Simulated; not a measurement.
# CH6GaSi at 3 levels of theory: results, times and hardware

CH6GaSi (SMILES C[SiH][GaH2]) has 9 atoms, and is taken here as neutral and with spin multiplicity 2. A run at the CCSD(T)/def2-SVP level (94 basis functions) finished in 9.3 s, on 2 threads of an Intel Xeon 6975P-C (Granite Rapids). Every run below took under ten seconds.

Neighbour distances include: Ga–Si 2.32 Å, Si–C 1.88 Å, Ga–H 1.56 Å, Si–H 1.50 Å. Single points, run with an electronic-structure code. Settings: unrestricted. Hardware for each run: 2 threads of an Intel Xeon 6975P-C (Granite Rapids).

| Method | Basis | Energy (hartree) | Correlation energy (hartree) | Wall time | Notes |
| --- | --- | --- | --- | --- | --- |
| MP2 | def2-TZVPP (205 functions) | −2254.04585 | −0.51901 | 4.2 s | 15 frozen orbitals |
| CCSD(T) | def2-SVP (94 functions) | −2253.63166 | −0.49902 | 9.3 s | 15 frozen orbitals |

No ratio is drawn from the two times, since the runs differ in settings.

Another geometry was used too. Neighbour distances include: Ga–Si 2.42 Å, Si–C 1.93 Å, Ga–H 1.63 to 1.65 Å, Si–H 1.50 Å. Single point, computed with an electronic-structure code. Settings: def2-SVP (94 functions); unrestricted; no search from other starts. r²SCAN-D4 took 1.4 s on 2 threads of an Intel Xeon 6975P-C (Granite Rapids). Result: energy −2255.56711 hartree.

The CCSD(T)/def2-SVP run was launched with `dft run input.yaml --threads 2 --pin off --max-ram 4350MiB --events-out events.jsonl --progress --plain --runs-dir runs`.

Times are wall-clock times, each measured once on a host shared with other jobs, which makes it rough. The program was a development build of December 2026, and later builds may differ in speed. Unless noted, its times include a search for a lower state from other starts. Results belong to these settings; their convergence is not shown here.
